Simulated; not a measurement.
# BSi2H2 at 6 levels of theory: results, times and hardware

BSi2H2 has 5 atoms, and is taken here as neutral and with spin multiplicity 2. A run at the CCSD(T)/def2-TZVPP level (143 basis functions) needed 31 s, on 2 threads of an Arm Neoverse V2.

Neighbour distances: B–Si 1.86 Å, Si–H 1.49 Å. Single points, computed with an electronic-structure code. Settings: def2-TZVPP (143 functions); unrestricted. Each one ran with 2 threads of an Arm Neoverse V2.

| Method | Energy (hartree) | Correlation energy (hartree) | Wall time | Notes |
| --- | --- | --- | --- | --- |
| PBE-D4 | −604.57419 | – | 5.0 s |  |
| r²SCAN-D4 | −604.83371 | – | 13 s |  |
| B3LYP-D4 | −604.95670 | – | 4.4 s |  |
| PBE0-D4 | −604.62670 | – | 6.0 s |  |
| ωB97M-V | −604.84499 | – | 15 s |  |
| CCSD(T) | −603.93527 | −0.35204 | 31 s | 11 frozen orbitals |

No ratio to PBE-D4 is drawn for the higher levels, because of different settings or searches for a lower state. ⟨S²⟩ of the unrestricted determinant reaches 1.06, against 0.75 for a pure spin state. The T1 diagnostic reaches 0.054, so coupled cluster is less dependable here than usual.

The CCSD(T) run was launched with `dft run in.yaml --threads 2 --pin off --events-out ev --progress --plain --max-ram 4352MiB`.

Each time is the wall time of a single run on a host shared with other jobs, which makes it rough. The program was a development build of December 2026, and later builds may differ in speed. Unless noted, its times include a search for a lower state from other starts. The results hold for the settings shown, and need not be converged.
